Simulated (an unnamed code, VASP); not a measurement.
# YbTi2Si2 at 2 levels of theory: results, times and hardware

The system is a crystal of composition YbTi2Si2. A run at the r²SCAN level (5 atoms, 6×6×6 k mesh) finished in 69 min in VASP, with 1 MPI rank on an Intel Xeon.

Starting cell: 5 atoms, space group I4/mmm, edges of 3.912, 3.912 and 5.842 Å, angles of 70.4°, 70.4° and 90°, 15.75 Å³ per atom. Relaxation of cell and atoms, run with the unnamed code. Further output: DOS, Bader charges, populations and fields on a grid. Settings: plane waves to 420 eV with PAW; a 6×6×6 k mesh; spin-polarised; symmetry off; started from an earlier run; PBE+U (U = 5.51 eV on Yb). Result: relaxed volume 19.06 Å³/atom, no gap.

Another cell: 5 atoms, space group I4/mmm, edges of 4.104, 4.104 and 5.732 Å, angles of 69°, 69° and 90°, 16.65 Å³ per atom. Single point with forces, stress and fields on a grid, computed with VASP 6.6.1. Settings: plane waves to 800 eV with PAW (Si, Ti_sv, Yb); a 6×6×6 k mesh; no spin polarisation. r²SCAN took 69 min with 1 MPI rank on an Intel Xeon. Result: no gap, pressure 21.0 GPa, largest force 2.543 eV/Å.

The forces show that the atoms are well away from equilibrium. The time of r²SCAN includes a first step with PBE, which took 34 min.

Each step of the r²SCAN run was launched with `mpirun -np 1 vasp_std > vasp.out`.

Times are wall-clock times, each measured once on a host shared with other jobs, which makes it rough. The unnamed code was a development build of December 2026. The results hold for the settings shown, and need not be converged.
